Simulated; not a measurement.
Timings for BeF2: PBE, CCSD(T) and more

BeF2 has 3 atoms, and is taken here as neutral and with spin multiplicity 5, which need not be its ground state. A run at the CCSD(T)/def2-TZVPP level (81 basis functions) finished in 1.6 s, on 4 threads of an Intel Xeon Platinum 8488C (Sapphire Rapids), building on an earlier run.

No bond of normal length joins Be, F and F, which come within 2.67 Å. Single points, computed with an electronic-structure code. Settings: unrestricted; started from an earlier run. Hardware for each run: 4 threads of an Intel Xeon Platinum 8488C (Sapphire Rapids).

Method      Basis                      Energy (hartree)  Correlation energy (hartree)  Wall time  Notes
PBE-D4      def2-TZVP (81 functions)   −213.88726        –                             0.60 s     no search from other starts
revPBE-D4   def2-TZVP (81 functions)   −214.05189        –                             0.60 s     no search from other starts
r²SCAN-D4   def2-TZVP (81 functions)   −214.02996        –                             1.2 s      no search from other starts
HF          def2-TZVP (81 functions)   −213.33347        –                             0.25 s     no search from other starts
PBE0-D4     def2-TZVP (81 functions)   −213.90747        –                             1.6 s
r²SCANh-D4  def2-TZVP (81 functions)   −214.02416        –                             1.3 s      no search from other starts
B2PLYP      def2-TZVP (81 functions)   −214.00286        –                             0.80 s     2 frozen orbitals; no search from other starts
MP2         def2-TZVP (81 functions)   −213.76215        −0.42868                      0.20 s     2 frozen orbitals; no search from other starts
RPA@PBE     def2-TZVP (81 functions)   −214.07698        −0.76519                      0.65 s     2 frozen orbitals; no search from other starts
CCSD(T)     def2-TZVPP (81 functions)  −213.79911        −0.46563                      1.6 s      2 frozen orbitals; no search from other starts

No ratio to PBE-D4/def2-TZVP is drawn for the higher levels, because of different settings or a start from an earlier run.

The CCSD(T)/def2-TZVPP run was launched with:
    dft run in.yaml --threads 4 --pin off --events-out ev --progress --plain --max-ram 3916MiB

Times are wall-clock times, each measured once on a host shared with other jobs, which makes it rough. The times of the program are those of a development build of December 2026. Unless noted, its times include a search for a lower state from other starts. The results hold for the settings shown, and need not be converged.
